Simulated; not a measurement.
# How long does CCSD(T) take for C6H12N2O?

C6H12N2O has 21 atoms, and is taken here as neutral and with spin multiplicity 1. A run at the CCSD(T)/def2-SVP level (186 basis functions) finished in 1.7 min, on 4 threads of an Intel Xeon Platinum 8259CL (Cascade Lake), building on an earlier run. Every run below took under five minutes.

Neighbour distances include: C–O 1.39 Å, C–N 1.40 to 1.45 Å, C–C 1.34 to 1.52 Å, O–H 0.97 Å. Single points, computed with an electronic-structure code. Settings: no search from other starts. Each run used 4 threads of an Intel Xeon Platinum 8259CL (Cascade Lake).

| Method | Basis | Energy (hartree) | Correlation energy (hartree) | HOMO–LUMO gap (eV) | Dipole (D) | Wall time | Notes |
| --- | --- | --- | --- | --- | --- | --- | --- |
| PBE-D4 | def2-TZVP (351 functions) | −420.20923 | – | 3.88 | 1.03 | 6.5 s | started from an earlier run; also forces |
| revPBE-D4 | def2-TZVP (351 functions) | −420.64730 | – | 3.91 | – | 5.0 s | started from an earlier run |
| r²SCAN-D4 | def2-TZVP (351 functions) | −420.47901 | – | 4.25 | 1.04 | 10 s | started from an earlier run; also forces |
| HF | 6-31G (105 functions) | −417.71702 | – | 12.49 | – | 1.1 s |  |
| HSE06-D4 | def2-TZVP (351 functions) | −420.21838 | – | 5.09 | – | 9.5 s | started from an earlier run |
| PBE0-D4 | def2-TZVP (351 functions) | −420.24240 | – | 5.87 | – | 8.5 s | started from an earlier run |
| ωB97M-V | def2-TZVP (351 functions) | −420.53780 | – | 9.70 | – | 19 s | started from an earlier run |
| PBE-QIDH | def2-TZVP (351 functions) | −420.15315 | – | – | – | 17 s | 9 frozen orbitals; started from an earlier run |
| MP2 | def2-TZVP (351 functions) | −419.69597 | −1.62835 | – | – | 14 s | 9 frozen orbitals; started from an earlier run |
| RPA@PBE | def2-TZVP (351 functions) | −420.56872 | −2.59540 | – | – | 15 s | 9 frozen orbitals; started from an earlier run |
| CCSD(T) | def2-SVP (186 functions) | −419.07725 | −1.47199 | – | – | 1.7 min | 9 frozen orbitals; started from an earlier run |

No ratio to PBE-D4/def2-TZVP is drawn for the higher levels, because of different settings or a start from an earlier run.

The CCSD(T)/def2-SVP run was launched with `dft run in.yaml --threads 4 --pin off --events-out ev --progress --plain --max-ram 8704MiB`.

Times are wall-clock times, each measured once on a host shared with other jobs, which makes it rough. The times of the program are those of a development build of December 2026. Results belong to these settings; their convergence is not shown here.
